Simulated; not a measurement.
# What HF and r²SCAN cost for B2SiH5

B2SiH5 (SMILES [BH2-]=B[SiH3]) has 8 atoms, and is taken here with a charge of −1 and with spin multiplicity 1. A run at the r²SCAN-D4/def2-SVPD level (104 basis functions) finished in 0.78 s, on 2 threads of an Intel Xeon 6975P-C (Granite Rapids). Every run below took under ten seconds.

Neighbour distances: B–Si 1.89 Å, B–B 1.52 Å, Si–H 1.52 to 1.54 Å, B–H 1.22 Å. Single points, computed with an electronic-structure code. Hardware for each run: 2 threads of an Intel Xeon 6975P-C (Granite Rapids).
- r²SCAN-D4 (def2-SVPD, 104 functions; no search from other starts): 0.78 s; energy −341.93874 hartree, HOMO–LUMO gap 1.53 eV
- HF (STO-3G, 24 functions): 0.06 s; energy −336.97973 hartree

No cost ratio is given, since the runs differ in settings. The highest filled level lies above zero in at least one run, where the extra charge is then held only by the finite basis.

The r²SCAN-D4/def2-SVPD run was launched with `dft run input.yaml --threads 2 --pin off --max-ram 4350MiB --events-out events.jsonl --progress --plain --runs-dir runs`.

Times are wall-clock times, each measured once on a shared host, where other jobs can slow it. The program was a development build of December 2026, and later builds may differ in speed. Unless noted, its times include a search for a lower state from other starts. The results hold for the settings shown, and need not be converged.
